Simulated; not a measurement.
Timings for B7NH9: PBE and PBE0

B7NH9 has 17 atoms, and is taken here as neutral and with spin multiplicity 2. A run at the PBE0-D4/def2-TZVPD level (377 basis functions) finished in 48 s, on 4 threads of an Intel Xeon at 2.5 GHz, building on an earlier run.

Neighbour distances: B–N 1.59 Å, B–B 1.63 to 1.87 Å, N–H 1.03 Å, B–H 1.20 to 1.21 Å. Single points, run with an electronic-structure code. Settings: def2-TZVPD (377 functions); unrestricted; no search from other starts; started from an earlier run. Each run used 4 threads of an Intel Xeon at 2.5 GHz.

Method   Energy (hartree)  Wall time
PBE-D4   −233.85813        23 s
PBE0-D4  −233.90890        48 s

No cost ratio is given, because of a start from an earlier run.

The PBE0-D4 run was launched with:
    dft run in.yaml --threads 4 --pin off --events-out ev --progress --plain --max-ram 4787MiB

Times are wall-clock times, each measured once on a host shared with other jobs, which makes it rough. The program was a development build of December 2026, and later builds may differ in speed. The results hold for the settings shown, and need not be converged.
